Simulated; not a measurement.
# What PBEsol and HSE06 cost for Al31As33

The system is a supercell of composition Al31As33 with a charge of +2 per cell. A run at the HSE06 level (64 atoms, 1×1×1 shifted k mesh) took 22 s, on one NVIDIA GB200 GPU and 8 threads of an Arm Neoverse V2. Every run below took under a minute.

Cell: 64 atoms, edges of 11.348 Å, angles of 90°, 22.83 Å³ per atom. Single point with forces, populations and analysis of states, run with an electronic-structure code. Settings: plane waves to 420 eV with PAW; a 1×1×1 shifted k mesh; no spin polarisation; symmetry off. HSE06 took 22 s on one NVIDIA GB200 GPU and 8 threads of an Arm Neoverse V2. Result: gap 1.56 eV, largest force 0.125 eV/Å.

Starting cell: 64 atoms, edges of 11.348 Å, angles of 90°, 22.83 Å³ per atom. Its atoms' positions may differ from those above. Relaxation of the atoms, run with an electronic-structure code. Further output: populations. Settings: plane waves to 420 eV with PAW; a 1×1×1 shifted k mesh; no spin polarisation; symmetry off. PBEsol took 5.1 s on one NVIDIA GB200 GPU and 8 threads of an Arm Neoverse V2. Result: gap 0.84 eV.

The HSE06 run was launched with `dft run in.yaml --threads 8 --pin off --max-ram 118750MiB --runs-dir r --events-out ev --progress --plain --backend cuda --devices 0, --max-vram 170GiB`.

Each time is the wall time of a single run on a host shared with other jobs, which makes it rough. Other jobs may have used the GPU too. The program was a development build of December 2026, and later builds may differ in speed. Gaps lie between the cell's highest filled and lowest empty level on the k mesh. Results belong to these settings; their convergence is not shown here.
